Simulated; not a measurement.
# The cost of calculations on C5H5BFN

C5H5BFN (SMILES Bc1cc(F)ccn1) has 13 atoms, and is taken here as neutral and with spin multiplicity 1. A run at the r²SCAN-D4/def2-SVP level (137 basis functions) took 1.6 s, on 2 threads of an Intel Xeon 6975P-C (Granite Rapids).

Neighbour distances include: C–F 1.35 Å, C–N 1.31 to 1.34 Å, C–C 1.38 to 1.40 Å, B–C 1.56 Å. Single points, computed with an electronic-structure code. Each run used 2 threads of an Intel Xeon 6975P-C (Granite Rapids).

| Method | Basis | Energy (hartree) | HOMO–LUMO gap (eV) | Wall time | Notes |
| --- | --- | --- | --- | --- | --- |
| r²SCAN-D4 | def2-SVP (137 functions) | −372.46684 | 3.01 | 1.6 s | no search from other starts |
| HF | STO-3G (45 functions) | −366.04311 | – | 0.28 s |  |

No cost ratio is given, since the runs differ in settings.

The r²SCAN-D4/def2-SVP run was launched with `dft run input.yaml --threads 2 --pin off --max-ram 5220MiB --events-out events.jsonl --progress --plain --runs-dir runs`.

Each time is the wall time of a single run on a host shared with other jobs, which makes it rough. The times of the program are those of a development build of December 2026. Unless noted, its times include a search for a lower state from other starts. The results hold for the settings shown, and need not be converged.
